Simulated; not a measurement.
# CH3BBrFSi: results and run times by method

CH3BBrFSi (SMILES FB=C[SiH2]Br) has 8 atoms, and is taken here as neutral and with spin multiplicity 1. A run at the r²SCAN-D4/def2-SVP level (107 basis functions) needed 2.0 s, on 2 threads of an Arm Neoverse V1. Every run below took under ten seconds.

Neighbour distances include: Si–Br 2.23 Å, Si–C 1.86 Å, B–F 1.28 Å, B–C 1.38 Å. Single points, run with an electronic-structure code. Each run used 2 threads of an Arm Neoverse V1.

| Method | Basis | Energy (hartree) | Wall time | Notes |
| --- | --- | --- | --- | --- |
| r²SCAN-D4 | def2-SVP (107 functions) | −3027.65961 | 2.0 s | no search from other starts |
| HF | STO-3G (45 functions) | −2991.87195 | 0.20 s |  |

No ratio is drawn from the two times, since the runs differ in settings.

The r²SCAN-D4/def2-SVP run was launched with `dft run input.yaml --threads 2 --pin off --max-ram 4350MiB --events-out events.jsonl --progress --plain --runs-dir runs`.

Times are wall-clock times, each measured once on a host shared with other jobs, which makes it rough. The program was a development build of December 2026, and later builds may differ in speed. Unless noted, its times include a search for a lower state from other starts. The results hold for the settings shown, and need not be converged.
